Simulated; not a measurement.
# The cost of calculations on Ba25Sr2Sn27O81

The system is a periodic cell of composition Ba25Sr2Sn27O81. A run at the HSE06 level (135 atoms, 1×1×1 k mesh) finished in 2.0 min, on one NVIDIA H100 GPU and 11 threads of an AMD EPYC 7R13 (Zen 3).

Cell: 135 atoms, space group R-3m, edges of 12.352 Å, angles of 90°, 13.96 Å³ per atom. Single points with forces, populations and analysis of states, run with an electronic-structure code. Settings: a 1×1×1 k mesh; no spin polarisation. Hardware for each run: one NVIDIA H100 GPU and 11 threads of an AMD EPYC 7R13 (Zen 3).

| Method | Basis | Gap (eV) | Largest force (eV/Å) | Wall time | Notes |
| --- | --- | --- | --- | --- | --- |
| r²SCAN | PAW, 500 eV | 1.91 | 0.032 | 18 s |  |
| HSE06 | PAW, 420 eV | 2.84 | 0.039 | 2.0 min | also fields on a grid |

No cost ratio is given, since the runs differ in settings.

The HSE06 run was launched with `dft run in.yaml --threads 11 --pin off --max-ram 161500MiB --runs-dir r --events-out ev --progress --plain --backend cuda --devices 0, --max-vram 75GiB`.

Each time is the wall time of a single run on a shared host, where other jobs can slow it. Other jobs may have used the GPU too. The program was a development build of December 2026, and later builds may differ in speed. Gaps are read on the k mesh, which can miss the band edges. Results belong to these settings; their convergence is not shown here.
